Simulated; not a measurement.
# CH5GaSn at 2 levels of theory: results, times and hardware

CH5GaSn has 8 atoms, and is taken here as neutral and with spin multiplicity 1. A run at the r²SCAN-D4/def2-SVP level (97 basis functions) finished in 1.2 s, on 2 threads of an Intel Xeon 6975P-C (Granite Rapids). Every run below took under ten seconds.

Neighbour distances: Sn–C 2.27 Å, Sn–H 2.03 Å, C–H 1.09 to 1.10 Å. No bond of normal length joins CH5Sn and Ga, which come within 2.33 Å. Single points, computed with an electronic-structure code. Hardware for each run: 2 threads of an Intel Xeon 6975P-C (Granite Rapids).
- r²SCAN-D4 (def2-SVP, 97 functions; no search from other starts; core potential): 1.2 s; energy −2179.98921 hartree, HOMO–LUMO gap 2.70 eV
- HF (STO-3G, 55 functions): 3.9 s; energy −7904.30434 hartree

No ratio is drawn from the two times, since the runs differ in settings.

The r²SCAN-D4/def2-SVP run was launched with `dft run input.yaml --threads 2 --pin off --max-ram 4350MiB --events-out events.jsonl --progress --plain --runs-dir runs`.

Each time is the wall time of a single run on a host shared with other jobs, which makes it rough. The program was a development build of December 2026, and later builds may differ in speed. Unless noted, its times include a search for a lower state from other starts. Results belong to these settings; their convergence is not shown here.
